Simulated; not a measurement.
What LDA and CCSD(T) cost for CH5AlF2Ge

CH5AlF2Ge (SMILES [CH3][Ge]([F])([F])[AlH2]) has 10 atoms, and is taken here as neutral and with spin multiplicity 1. A run at the CCSD(T)/def2-TZVPP level (253 basis functions) took 4.2 min, on 4 threads of an Arm Neoverse V1.

Neighbour distances include: Al–Ge 2.51 Å, Ge–F 1.75 Å, Ge–C 1.94 Å, Al–H 1.58 Å. Single points, computed with an electronic-structure code. Each run used 4 threads of an Arm Neoverse V1.

Method        Basis                       Energy (hartree)  Correlation energy (hartree)  HOMO–LUMO gap (eV)  Dipole (D)  Wall time  Notes
LDA           def2-TZVPP (253 functions)  −2554.54681       –                             3.19                –           1.4 s
BLYP-D4       def2-TZVPP (253 functions)  −2560.46281       –                             3.30                –           2.6 s
B97M-V        def2-TZVPP (253 functions)  −2559.91579       –                             3.75                –           11 s
r²SCAN-D4     def2-TZVPP (253 functions)  −2560.28660       –                             3.84                3.26        6.0 s      also forces
CAM-B3LYP-D4  def2-TZVPP (253 functions)  −2560.49467       –                             7.49                –           4.5 s
HSE06-D4      def2-TZVPP (253 functions)  −2559.79793       –                             4.50                –           4.2 s
PBE0-D4       def2-TZVPP (253 functions)  −2559.81455       –                             5.26                –           3.9 s
PBE-QIDH      def2-TZVPP (253 functions)  −2559.36715       –                             –                   –           7.0 s      17 frozen orbitals
MP2           def2-QZVPP (480 functions)  −2558.53853       −1.33499                      –                   –           25 s       17 frozen orbitals
RPA@PBE       def2-TZVPP (253 functions)  −2558.65658       −1.59719                      –                   –           6.0 s      17 frozen orbitals
CCSD(T)       def2-TZVPP (253 functions)  −2558.20971       −1.06699                      –                   –           4.2 min    17 frozen orbitals

With matching settings and hardware, PBE-QIDH/def2-TZVPP took about 4.8 times as long as LDA/def2-TZVPP, RPA@PBE/def2-TZVPP about 4.1 times and CCSD(T)/def2-TZVPP about 170 times. No ratio to LDA/def2-TZVPP is drawn for r²SCAN-D4/def2-TZVPP or MP2/def2-QZVPP, since the runs differ in settings.

Times are wall-clock times, each measured once on a shared host, where other jobs can slow it. The times of the program are those of a development build of December 2026. Unless noted, its times include a search for a lower state from other starts. Results belong to these settings; their convergence is not shown here.
